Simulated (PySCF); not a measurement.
# Timings for C7H7N: OPBE and PBE0

C7H7N (SMILES [H]N=Cc1ccccc1) has 15 atoms, and is taken here as neutral and with spin multiplicity 1. An NMR calculation at the PBE0/pcSseg-1 level (171 basis functions) finished in 27 s in PySCF, on 1 thread of an Intel Xeon Platinum 8259CL (Cascade Lake). Every run below took under a minute.

Neighbour distances: C–N 1.26 Å, C–C 1.38 to 1.46 Å, N–H 1.02 Å, C–H 1.08 to 1.10 Å. NMR calculations, computed with PySCF 2.14.0 (with in-house routines). Settings: pcSseg-1 (171 functions); density fitting. Each one ran with 1 thread of an Intel Xeon Platinum 8259CL (Cascade Lake).
- OPBE: 47 s; mean C shielding 54.1 ppm, mean H shielding 23.09 ppm, HOMO–LUMO gap 3.80 eV
- PBE0: 27 s; mean C shielding 45.4 ppm, mean H shielding 23.14 ppm, HOMO–LUMO gap 5.84 eV

With matching settings and hardware, PBE0 took about 0.58 times as long as OPBE. A ratio under one can come from fewer iterations or a quieter host.

Each time is the wall time of a single run on a shared host, where other jobs can slow it. The results hold for the settings shown, and need not be converged.
